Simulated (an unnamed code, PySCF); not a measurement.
# Timings for C4H6S: HF and more

C4H6S (SMILES C=CCC=S) has 11 atoms, and is taken here as neutral and with spin multiplicity 1.

Neighbour distances: C–S 1.61 Å, C–C 1.32 to 1.50 Å, C–H 1.08 to 1.09 Å. Single points with forces, run with PySCF 2.14.0. Each run used 1 thread of an Intel Xeon 6975P-C (Granite Rapids).
- HF (def2-SVP, 104 functions): 7.5 s; energy −552.20499 hartree, HOMO–LUMO gap 10.97 eV, dipole 2.59 D
- B3LYP (6-31G*, 91 functions; Cartesian functions): 33 s; energy −554.17643 hartree, HOMO–LUMO gap 3.87 eV, dipole 2.59 D
- PBE0 (def2-SVP, 104 functions): 30 s; energy −553.60343 hartree, HOMO–LUMO gap 4.24 eV, dipole 2.26 D
- MP2 (def2-SVP, 104 functions; 9 frozen orbitals): 16 s; energy −552.87044 hartree, correlation energy −0.66545 hartree

On like hardware and at like settings, MP2/def2-SVP took about 0.52 times as long as PBE0/def2-SVP. A ratio under one can come from fewer iterations or a quieter host.

Another geometry was used too. Neighbour distances: C–S 1.62 Å, C–C 1.34 to 1.51 Å, C–H 1.09 to 1.11 Å. Single points, computed with the unnamed code. Hardware for each run: 2 threads of an Intel Xeon 6975P-C (Granite Rapids).
- MP2 (def2-TZVPP, 250 functions; 9 frozen orbitals): energy −553.33824 hartree, correlation energy −0.82331 hartree
- CCSD(T) (def2-SVP, 104 functions; 9 frozen orbitals): energy −552.95485 hartree, correlation energy −0.75022 hartree

The CCSD(T)/def2-SVP run was launched with `dft run input.yaml --threads 2 --pin off --max-ram 5220MiB --events-out events.jsonl --progress --plain --runs-dir runs`.

Each time is the wall time of a single run on a host shared with other jobs, which makes it rough. Results belong to these settings; their convergence is not shown here.
